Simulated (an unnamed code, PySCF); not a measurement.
The cost of calculations on C4H8Se

C4H8Se (SMILES CC=C[Se]C) has 13 atoms, and is taken here as neutral and with spin multiplicity 1.

Neighbour distances: C–Se 1.91 to 1.95 Å, C–C 1.33 to 1.49 Å, C–H 1.08 to 1.09 Å. Single points, computed with the unnamed code. Hardware for each run: 2 threads of an Intel Xeon at 2.7 GHz.

Method     Basis                     Energy (hartree)  Wall time  Notes
r²SCAN-D4  def2-SVP (128 functions)  −2558.25248       2.0 s      no search from other starts
HF         STO-3G (46 functions)     −2527.80387       0.38 s

No ratio is drawn from the two times, since the runs differ in settings.

Neighbour distances: C–Se 1.91 to 1.95 Å, C–C 1.33 to 1.49 Å, C–H 1.08 to 1.09 Å. TDDFT calculation with polarisability, computed with PySCF 2.14.0 (with in-house routines). Settings: def2-SVPD (185 functions); density fitting; PBE0 (6 singlets and 2 triplets). Result: lowest singlet excitation 4.60 eV, HOMO–LUMO gap 5.99 eV.

The r²SCAN-D4/def2-SVP run was launched with:
    dft run input.yaml --threads 2 --pin off --max-ram 4350MiB --events-out events.jsonl --progress --plain --runs-dir runs

Times are wall-clock times, each measured once on a host shared with other jobs, which makes it rough. The times of the unnamed code are those of a development build of December 2026. Unless noted, its times include a search for a lower state from other starts. Results belong to these settings; their convergence is not shown here.
